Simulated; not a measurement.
# How long does B3LYP take for C3H15AlSi3?

C3H15AlSi3 has 22 atoms, and is taken here with a charge of +1 and with spin multiplicity 2. A run at the B3LYP-D4/def2-TZVP level (331 basis functions) needed 38 s, on 4 threads of an Arm Neoverse V2, building on an earlier run. Every run below took under five minutes.

Neighbour distances: Si–C 1.87 Å, Al–C 1.95 to 1.96 Å, Si–H 1.50 Å, C–H 1.10 to 1.11 Å. Single points, computed with an electronic-structure code. Settings: def2-TZVP (331 functions); unrestricted; no search from other starts. Each one ran with 4 threads of an Arm Neoverse V2.
- PBE-D4 (started from an earlier run): 13 s; energy −1233.25715 hartree
- B3LYP-D4 (started from an earlier run): 38 s; energy −1234.14051 hartree
- PBE0-D4: 1.8 min; energy −1233.38385 hartree

No ratio to PBE-D4 is drawn for B3LYP-D4 or PBE0-D4, because of different settings or a start from an earlier run.

The B3LYP-D4 run was launched with `dft run in.yaml --threads 4 --pin off --events-out ev --progress --plain --max-ram 4787MiB`.

Each time is the wall time of a single run on a shared host, where other jobs can slow it. The times of the program are those of a development build of December 2026. Results belong to these settings; their convergence is not shown here.
